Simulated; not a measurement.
# BSi2H: results and run times by method

BSi2H has 4 atoms, and is taken here as neutral and with spin multiplicity 5, which need not be its ground state. A run at the CCSDT(Q)/cc-pVDZ level (55 basis functions) needed 65 s, on 1 thread of an Arm Neoverse V1. Every run below took under five minutes.

Neighbour distances: Si–Si 2.17 Å, B–Si 1.94 to 1.95 Å, Si–H 1.49 Å. Single points, run with an electronic-structure code. Settings: cc-pVDZ (55 functions); unrestricted. Each run used 1 thread of an Arm Neoverse V1.

| Method | Energy (hartree) | Correlation energy (hartree) | Wall time | Notes |
| --- | --- | --- | --- | --- |
| PBE | −603.82689 | – | 7.5 s |  |
| B97M-V | −604.03204 | – | 22 s |  |
| r²SCAN | −604.09619 | – | 19 s |  |
| HF | −602.88230 | – | 1.8 s |  |
| B3LYP | −604.18868 | – | 3.6 s |  |
| PBE0 | −603.88393 | – | 3.5 s |  |
| ωB97M-V | −604.09357 | – | 16 s |  |
| B2PLYP | −603.86567 | – | 4.3 s | 11 frozen orbitals |
| RPA@PBE | −603.26087 | −0.40544 | 12 s | 11 frozen orbitals |
| BCCD | −603.12132 | −0.23902 | 12 s | 11 frozen orbitals |
| CCSD(T) | −603.13495 | −0.25265 | 11 s | 11 frozen orbitals |
| CCSDT(Q) | −603.13870 | −0.25640 | 65 s | 11 frozen orbitals |

No ratio to PBE is drawn for the higher levels, because of searches for a lower state. CCSDT(Q) lies 3.75 millihartree below CCSD(T). The T1 diagnostic reaches 0.051, so coupled cluster is less dependable here than usual.

The CCSDT(Q) run was launched with `dft run in.yaml --threads 1 --pin off --events-out ev --progress --plain --max-ram 2393MiB`.

Each time is the wall time of a single run on a host shared with other jobs, which makes it rough. The times of the program are those of a development build of December 2026. Unless noted, its times include a search for a lower state from other starts. Results belong to these settings; their convergence is not shown here.
